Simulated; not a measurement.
Timings for Os2Ga3: PBEsol and r²SCAN

The system is a crystal of composition Os2Ga3. A relaxation of cell and atoms at the r²SCAN level (5 atoms, 10×10×10 k mesh) took 3.6 min, on 1 thread of an Arm Neoverse V1. Every run below took under five minutes.

Starting cell: 5 atoms, space group I4/mmm, edges of 7.454 Å, angles of 156.2°, 156.2° and 33.9°, 13.48 Å³ per atom. Relaxation of cell and atoms, computed with an electronic-structure code. Settings: plane waves to 500 eV with PAW; a 10×10×10 k mesh; no spin polarisation. r²SCAN took 3.6 min on 1 thread of an Arm Neoverse V1. Result: relaxed volume 13.97 Å³/atom, no gap.

Starting cell: 5 atoms, space group I4/mmm, edges of 7.442 Å, angles of 156.2°, 156.2° and 33.9°, 13.42 Å³ per atom. Relaxation of cell and atoms, computed with an electronic-structure code. Settings: plane waves to 420 eV with PAW; a 10×10×10 k mesh; no spin polarisation. PBEsol took 41 s on 1 thread of an Intel Xeon 6975P-C (Granite Rapids). Result: relaxed volume 13.86 Å³/atom, no gap.

The r²SCAN run was launched with:
    dft run input.yaml --threads 1 --pin off --max-ram 2560MiB --backend cpu --events-out ev --progress --plain --runs-dir out

Each time is the wall time of a single run on a shared host, where other jobs can slow it. The program was a development build of December 2026, and later builds may differ in speed. The results hold for the settings shown, and need not be converged.
